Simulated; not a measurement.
# How long does CCSD(T) take for OsB6?

OsB6 has 7 atoms, and is taken here with a charge of −1 and with spin multiplicity 2. A run at the CCSD(T)/def2-SVPD level (155 basis functions) finished in 5.4 min, on 4 threads of an Intel Xeon at 2.5 GHz, building on an earlier run. Every run below took under ten minutes.

Neighbour distances: Os–B 2.01 to 2.15 Å, B–B 1.63 to 1.92 Å. Single points, computed with an electronic-structure code. Settings: unrestricted; no search from other starts; core potential; started from an earlier run. Each run used 4 threads of an Intel Xeon at 2.5 GHz.

| Method | Basis | Energy (hartree) | Correlation energy (hartree) | Wall time | Notes |
| --- | --- | --- | --- | --- | --- |
| PBE-D4 | def2-TZVPD (265 functions) | −239.51311 | – | 34 s | also forces |
| r²SCAN-D4 | def2-TZVPD (265 functions) | −239.62436 | – | 83 s |  |
| CAM-B3LYP-D4 | def2-TZVPD (265 functions) | −239.42697 | – | 3.0 min |  |
| PBE0-D4 | def2-TZVPD (265 functions) | −239.44530 | – | 82 s |  |
| PBE-QIDH | def2-TZVPD (265 functions) | −239.24697 | – | 2.3 min | 6 frozen orbitals |
| MP2 | def2-TZVPD (265 functions) | −238.78075 | −1.10204 | 68 s | 6 frozen orbitals |
| CCSD(T) | def2-SVPD (155 functions) | −238.52590 | −1.00882 | 5.4 min | 6 frozen orbitals |

No ratio to PBE-D4/def2-TZVPD is drawn for the higher levels, since the runs differ in settings. The highest filled level lies above zero in at least one run, where the extra charge is then held only by the finite basis. ⟨S²⟩ of the unrestricted determinant reaches 2.84, against 0.75 for a pure spin state. The T1 diagnostic reaches 0.078, so coupled cluster is less dependable here than usual.

The CCSD(T)/def2-SVPD run was launched with `dft run in.yaml --threads 4 --pin off --events-out ev --progress --plain --max-ram 4787MiB`.

Times are wall-clock times, each measured once on a host shared with other jobs, which makes it rough. The times of the program are those of a development build of December 2026. Results belong to these settings; their convergence is not shown here.
